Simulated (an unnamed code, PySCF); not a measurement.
# C2H7BrOSi: results and run times by method

C2H7BrOSi (SMILES [SiH3]OCCBr) has 12 atoms, and is taken here as neutral and with spin multiplicity 1. A run at the CCSD(T)/def2-SVP level (127 basis functions) needed 29 s in the unnamed code, on 2 threads of an Arm Neoverse V1.

Neighbour distances include: C–Br 1.97 Å, Si–O 1.67 Å, C–O 1.40 Å, C–C 1.52 Å. Single points, computed with the unnamed code. Hardware for each run: 2 threads of an Arm Neoverse V1.
- MP2 (def2-TZVPP, 281 functions; 17 frozen orbitals): 11 s; energy −3017.11231 hartree, correlation energy −0.98555 hartree
- CCSD(T) (def2-SVP, 127 functions; 17 frozen orbitals): 29 s; energy −3016.39470 hartree, correlation energy −0.87129 hartree

No cost ratio is given, since the runs differ in settings.

Another geometry was used too. Neighbour distances include: C–Br 1.93 Å, Si–O 1.63 Å, C–O 1.39 Å, C–C 1.52 Å. TDDFT calculation with polarisability, run with PySCF 2.14.0 (with in-house routines). Settings: def2-SVPD (184 functions); density fitting; PBE0 (6 singlets and 2 triplets). Result: lowest singlet excitation 6.26 eV, HOMO–LUMO gap 7.69 eV.

Neighbour distances include: C–Br 1.93 Å, Si–O 1.63 Å, C–O 1.39 Å, C–C 1.52 Å. Single point, run with the unnamed code. Settings: def2-SVP (127 functions); no search from other starts. r²SCAN-D4 took 2.9 s on 2 threads of an Arm Neoverse V1. Result: energy −3018.66734 hartree.

The CCSD(T)/def2-SVP run was launched with `dft run input.yaml --threads 2 --pin off --max-ram 4350MiB --events-out events.jsonl --progress --plain --runs-dir runs`.

Each time is the wall time of a single run on a host shared with other jobs, which makes it rough. The times of the unnamed code are those of a development build of December 2026. Unless noted, its times include a search for a lower state from other starts. The results hold for the settings shown, and need not be converged.
